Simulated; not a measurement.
# Timings for Co4Si8N: PBE and r²SCAN

The system is a supercell of composition Co4Si8N. A run at the r²SCAN level (13 atoms, 3×3×3 k mesh) needed 5.4 s, on 8 threads of an Intel Xeon at 2.7 GHz. Every run below took under a minute.

Cell: 13 atoms, edges of 5.360 Å, angles of 90°, 11.85 Å³ per atom. Single points with forces, run with an electronic-structure code. Settings: no spin polarisation. Hardware for each run: 8 threads of an Intel Xeon at 2.7 GHz.

| Method | Basis | k mesh | Gap (eV) | Largest force (eV/Å) | Wall time |
| --- | --- | --- | --- | --- | --- |
| PBE | PAW (an earlier set), 420 eV | 6×6×6 | none | 0.125 | 11 s |
| r²SCAN | PAW (an earlier set), 500 eV | 3×3×3 | none | 0.342 | 5.4 s |

No cost ratio is given, since the runs differ in settings.

The r²SCAN run was launched with `dft run input.yaml --threads 8 --pin off --max-ram 19783MiB --backend cpu --events-out ev --progress --plain --runs-dir out`.

Each time is the wall time of a single run on a host shared with other jobs, which makes it rough. The program was a development build of December 2026, and later builds may differ in speed. The results hold for the settings shown, and need not be converged.
